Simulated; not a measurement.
# The cost of calculations on C3H11AlO

C3H11AlO has 16 atoms, and is taken here with a charge of −1 and with spin multiplicity 2. A run at the CCSD(T)/def2-SVP level (129 basis functions) finished in 27 s, on 8 threads of an Arm Neoverse V2.

Neighbour distances: Al–O 1.82 Å, Al–C 2.02 to 2.03 Å, O–H 0.96 Å, C–H 1.11 Å. No bond of normal length joins C3H10AlO and H, which come within 2.02 Å. Single points, run with an electronic-structure code. Settings: def2-SVP (129 functions); unrestricted. Each one ran with 8 threads of an Arm Neoverse V2.

| Method | Energy (hartree) | Correlation energy (hartree) | Wall time | Notes |
| --- | --- | --- | --- | --- |
| PBE | −437.97273 | – | 1.1 s |  |
| SVWN5 | −435.60525 | – | 0.62 s |  |
| r²SCAN | −438.23832 | – | 2.5 s |  |
| HF | −436.56241 | – | 0.62 s |  |
| B3LYP | −438.41002 | – | 1.5 s |  |
| PBE0-D4 | −438.04046 | – | 1.5 s |  |
| ωB97M-V | −438.23930 | – | 5.4 s |  |
| B2PLYP | −438.03232 | – | 1.9 s | 9 frozen orbitals |
| MP2 | −437.28214 | −0.71974 | 0.74 s | 9 frozen orbitals |
| RPA@PBE | −437.73775 | −1.21960 | 2.0 s | 9 frozen orbitals |
| CCSD(T) | −437.36642 | −0.80402 | 27 s | 9 frozen orbitals |

No ratio to PBE is drawn for the higher levels, because of different settings or searches for a lower state. MP2 gives 90 % of the correlation energy of CCSD(T).

The CCSD(T) run was launched with `dft run in.yaml --threads 8 --pin off --max-ram 17400MiB --events-out events.jsonl --progress --plain --runs-dir runs`.

Each time is the wall time of a single run on a host shared with other jobs, which makes it rough. The times of the program are those of a development build of December 2026. Unless noted, its times include a search for a lower state from other starts. Results belong to these settings; their convergence is not shown here.
